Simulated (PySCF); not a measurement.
# C5H7O3S: results and run times by method

C5H7O3S (SMILES C=CC(=CC)S(=O)(=O)[O-]) has 16 atoms, and is taken here with a charge of −1 and with spin multiplicity 1. A TDDFT calculation at the PBE0/def2-SVPD level (252 basis functions) needed 56 s in PySCF, on 1 thread of an Arm Neoverse V2. Every run below took under a minute.

Neighbour distances: S–O 1.46 Å, C–S 1.83 Å, C–C 1.33 to 1.50 Å, C–H 1.07 to 1.09 Å. TDDFT calculations with polarisability, run with PySCF 2.14.0 (with in-house routines). Settings: density fitting. Hardware for each run: 1 thread of an Arm Neoverse V2.
- KT3 (6-311G**, 212 functions; 3 singlets and 2 triplets; continuum solvent, acetonitrile): 28 s; lowest singlet excitation 4.03 eV, HOMO–LUMO gap 3.96 eV
- PBE0 (def2-SVPD, 252 functions; 6 singlets and 2 triplets): 56 s; lowest singlet excitation 4.23 eV, HOMO–LUMO gap 5.29 eV

No ratio is drawn from the two times, since the runs differ in settings.

Each time is the wall time of a single run on a host shared with other jobs, which makes it rough. Results belong to these settings; their convergence is not shown here.
